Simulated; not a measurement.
# C7H8O2 at 11 levels of theory: results, times and hardware

C7H8O2 (SMILES Cc1ccc(O)c(O)c1) has 17 atoms, and is taken here as neutral and with spin multiplicity 1. A run at the CCSD(T)/def2-TZVPP level (391 basis functions) needed 29 s, on one NVIDIA H100 GPU and 2 threads of an AMD EPYC 7R13 (Zen 3). Every run below took under a minute.

Neighbour distances: C–O 1.35 to 1.37 Å, C–C 1.38 to 1.50 Å, O–H 0.96 Å, C–H 1.08 to 1.09 Å. Single points, run with an electronic-structure code. Hardware for each run: one NVIDIA H100 GPU and 2 threads of an AMD EPYC 7R13 (Zen 3).

| Method | Basis | Energy (hartree) | Correlation energy (hartree) | HOMO–LUMO gap (eV) | Dipole (D) | Wall time | Notes |
| --- | --- | --- | --- | --- | --- | --- | --- |
| BLYP-D4 | def2-TZVPP (391 functions) | −422.07130 | – | 4.08 | – | 15 s |  |
| revPBE-D4 | def2-TZVPP (391 functions) | −422.10911 | – | 4.11 | – | 12 s |  |
| B97M-V | def2-TZVPP (391 functions) | −422.15254 | – | 4.50 | – | 11 s |  |
| r²SCAN-D4 | def2-TZVPP (391 functions) | −421.95488 | – | 4.43 | 2.15 | 17 s | also forces |
| BHLYP-D4 | def2-TZVPP (391 functions) | −421.95336 | – | 7.87 | – | 4.6 s |  |
| HSE06-D4 | def2-TZVPP (391 functions) | −421.68772 | – | 5.24 | – | 5.5 s |  |
| PBE0-D4 | def2-TZVPP (391 functions) | −421.71070 | – | 6.00 | – | 9.5 s |  |
| PBE-QIDH | def2-TZVPP (391 functions) | −421.62932 | – | – | – | 10 s | 9 frozen orbitals |
| MP2 | def2-QZVPP (753 functions) | −421.34441 | −1.70240 | – | – | 11 s | 9 frozen orbitals |
| RPA@PBE | def2-TZVPP (391 functions) | −422.02256 | −2.48496 | – | – | 6.0 s | 9 frozen orbitals |
| CCSD(T) | def2-TZVPP (391 functions) | −421.32117 | −1.69746 | – | – | 29 s | 9 frozen orbitals |

No ratio to BLYP-D4/def2-TZVPP is drawn for the higher levels, because of different settings or a GPU on a shared host.

The CCSD(T)/def2-TZVPP run was launched with `dft run in.yaml --threads 2 --pin off --events-out ev --progress --plain --max-ram 32768MiB --backend cuda --devices 0, --max-vram 18GiB`.

Times are wall-clock times, each measured once on a shared host, where other jobs can slow it. Other jobs may have used the GPU too. The program was a development build of December 2026, and later builds may differ in speed. Unless noted, its times include a search for a lower state from other starts. Results belong to these settings; their convergence is not shown here.
